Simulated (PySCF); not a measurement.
# The cost of calculations on ZrN3H6

ZrN3H6 has 10 atoms, and is taken here as neutral and with spin multiplicity 2. A run at the MP2/def2-TZVPP level (233 basis functions) needed 2.3 min in PySCF, on 2 threads of an AMD EPYC 7R43 (Zen 3).

Neighbour distances: Zr–N 2.04 Å, N–H 1.01 Å. Single points, run with PySCF 2.14.0. Settings: def2-TZVPP (233 functions); unrestricted; density fitting; core potential. Each run used 2 threads of an AMD EPYC 7R43 (Zen 3).

| Method | Energy (hartree) | Correlation energy (hartree) | Wall time | Notes |
| --- | --- | --- | --- | --- |
| PBE-D4 | −214.90402 | – | 30 s |  |
| SVWN5 | −213.60637 | – | 23 s |  |
| ωB97M-V | −214.92519 | – | 2.8 min |  |
| MP2 | −214.53212 | −0.98734 | 2.3 min | 3 frozen orbitals |

At the same numerical settings on the same kind of machine, ωB97M-V took about 5.5 times as long as PBE-D4. No ratio to PBE-D4 is drawn for MP2, because of possibly different loads on the hosts.

The MP2 run was launched with `python input.py`.

Times are wall-clock times, each measured once on a host shared with other jobs, which makes it rough. The results hold for the settings shown, and need not be converged.
